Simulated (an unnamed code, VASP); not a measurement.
# The cost of calculations on MoSO

The system is a slab of composition MoSO. A run at the HSE06 level (3 atoms, 6×6×1 k mesh) needed 65 s in the unnamed code, on 4 threads of an Intel Xeon Platinum 8259CL (Cascade Lake).

Cell: 3 atoms, edges of 2.991, 2.991 and 29.952 Å, angles of 90°, 90° and 120°. Single points with forces, stress and bands on a path, run with the unnamed code. Settings: no spin polarisation.

| Method | Basis | k mesh | Gap (eV) | Largest force (eV/Å) | Wall time | Hardware | Notes |
| --- | --- | --- | --- | --- | --- | --- | --- |
| PBE | PAW, 420 eV | 12×12×1 | 1.07 | 0.291 | 9.1 s | 4 threads, Intel Xeon Platinum 8259CL (Cascade Lake) | also fields on a grid |
| r²SCAN | PAW, 500 eV | 12×12×1 | 1.17 | 0.002 | 8.2 s | 4 threads, Intel Xeon Platinum 8259CL (Cascade Lake) |  |
| HF | PAW, 420 eV | 6×6×1 | 6.47 | 1.236 | 1.8 min | 4 threads, Intel Xeon Platinum 8259CL (Cascade Lake) |  |
| HSE06 | PAW, 420 eV | 6×6×1 | 1.62 | 0.417 | 65 s | 4 threads, Intel Xeon Platinum 8259CL (Cascade Lake) |  |
| HSE06 | PAW, 420 eV | 6×6×1 | 1.62 | 0.417 | 75 s | 1 × NVIDIA H100 + 2 threads, AMD EPYC 7R13 (Zen 3) |  |
| PBE0 | PAW, 420 eV | 6×6×1 | 2.30 | 0.404 | 65 s | 4 threads, Intel Xeon Platinum 8259CL (Cascade Lake) |  |

At the same numerical settings on the same kind of machine, PBE0 took about 0.60 times as long as HF. A ratio under one can come from fewer iterations or a quieter host. No ratio to HF is drawn for HSE06 (GPU), since the runs differ in hardware.

The cell is the same as above. Single points with forces and stress, computed with VASP 6.6.1. Settings: no spin polarisation. Each run used 1 MPI rank on an Intel Xeon.

| Method | Basis | k mesh | Gap (eV) | Largest force (eV/Å) | Notes |
| --- | --- | --- | --- | --- | --- |
| PBE | PAW (Mo_sv, O, S), 520 eV | 12×12×1 | 1.07 | 0.342 |  |
| r²SCAN | PAW (Mo_sv, O, S), 580 eV | 9×9×1 | 1.17 | 0.077 |  |
| HSE06 | PAW (Mo_sv, O, S), 520 eV | 6×6×1 | 1.62 | 0.403 | also fields on a grid |

The starting cell is the same as above. Relaxation of the atoms and part of the cell, computed with the unnamed code. Further output: fields on a grid. Settings: plane waves to 420 eV with PAW; a 6×6×1 k mesh; no spin polarisation. HSE06 took 3.1 min on 4 threads of an Intel Xeon Platinum 8259CL (Cascade Lake). Result: gap 1.69 eV.

Another structure of this composition, at the start: 3 atoms, edges of 3.000, 3.000 and 29.952 Å, angles of 90°, 90° and 120°. Relaxations of the atoms and part of the cell, run with the unnamed code. Settings: a 12×12×1 k mesh; no spin polarisation. Each one ran with 4 threads of an AMD EPYC 7R43 (Zen 3).

| Method | Basis | Gap (eV) | Wall time | Notes |
| --- | --- | --- | --- | --- |
| PBEsol | PAW, 420 eV | 1.20 | 16 s | also fields on a grid |
| r²SCAN | PAW, 500 eV | 1.17 | 26 s |  |

No ratio is drawn from the two times, since the runs differ in settings.

The HSE06 (unnamed code, single point, CPU) run was launched with `dft run input.yaml --threads 4 --pin off --max-ram 5529MiB --backend cpu --events-out ev --progress --plain --runs-dir out`.

Each time is the wall time of a single run on a shared host, where other jobs can slow it. Other jobs may have used the GPU too. The times of the unnamed code are those of a development build of December 2026. Gaps lie between the cell's highest filled and lowest empty level on the k mesh. The results hold for the settings shown, and need not be converged.
